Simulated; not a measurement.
# Timings for LiSi2NH7: PBE, CCSD(T) and more

LiSi2NH7 has 11 atoms, and is taken here with a charge of +1 and with spin multiplicity 1. A run at the CCSD(T)/def2-TZVPPD level (274 basis functions) finished in 30 s, on 4 threads of an Intel Xeon 6975P-C (Granite Rapids). Every run below took under a minute.

Neighbour distances include: Si–N 1.78 to 1.79 Å, Li–Si 2.49 to 2.92 Å, Li–N 1.80 Å, Si–H 1.47 to 1.51 Å. Single points, computed with an electronic-structure code. Settings: def2-TZVPPD (274 functions). Each run used 4 threads of an Intel Xeon 6975P-C (Granite Rapids).
- PBE-D4: 1.4 s; energy −644.94801 hartree
- r²SCAN-D4: 2.1 s; energy −645.26118 hartree
- B3LYP-D4: 2.1 s; energy −645.42229 hartree
- PBE0-D4: 1.9 s; energy −645.02272 hartree, HOMO–LUMO gap 7.89 eV
- ωB97M-V: 5.5 s; energy −645.26377 hartree
- CCSD(T) (11 frozen orbitals): 30 s; energy −644.33767 hartree, correlation energy −0.57738 hartree

On like hardware and at like settings, r²SCAN-D4 took about 1.5 times as long as PBE-D4, ωB97M-V about 3.8 times and CCSD(T) about 20 times.

The CCSD(T) run was launched with `dft run in.yaml --threads 4 --pin off --events-out ev --progress --plain --max-ram 9574MiB`.

Times are wall-clock times, each measured once on a host shared with other jobs, which makes it rough. The program was a development build of December 2026, and later builds may differ in speed. Unless noted, its times include a search for a lower state from other starts. The results hold for the settings shown, and need not be converged.
